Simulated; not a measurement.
# CsGaH4: results and run times by method

The system is a crystal of composition CsGaH4. A relaxation of cell and atoms at the r²SCAN+rVV10 level (6 atoms, 6×6×6 k mesh) needed 25 s, on 2 threads of an Arm Neoverse V2. Every run below took under a minute.

Starting cell: 6 atoms, space group F-43m, edges of 5.461 Å, angles of 60°, 19.19 Å³ per atom. Relaxation of cell and atoms, run with an electronic-structure code. Further output: fields on a grid. Settings: plane waves to 500 eV with PAW; a 6×6×6 k mesh; no spin polarisation. r²SCAN+rVV10 took 25 s on 2 threads of an Arm Neoverse V2. Result: relaxed volume 19.53 Å³/atom, gap 4.93 eV.

Starting cell: 6 atoms, space group F-43m, edges of 5.542 Å, angles of 60°, 20.06 Å³ per atom. Relaxation of cell and atoms, computed with an electronic-structure code. Settings: plane waves to 420 eV with PAW; a 6×6×6 k mesh; no spin polarisation. PBEsol took 8.2 s on 2 threads of an AMD EPYC 9R45 (Zen 5). Result: relaxed volume 14.87 Å³/atom, no gap.

The r²SCAN+rVV10 run was launched with `dft run input.yaml --threads 2 --pin off --max-ram 2211MiB --backend cpu --events-out ev --progress --plain --runs-dir out`.

Times are wall-clock times, each measured once on a shared host, where other jobs can slow it. The program was a development build of December 2026, and later builds may differ in speed. Gaps are read on the k mesh, which can miss the band edges. Results belong to these settings; their convergence is not shown here.
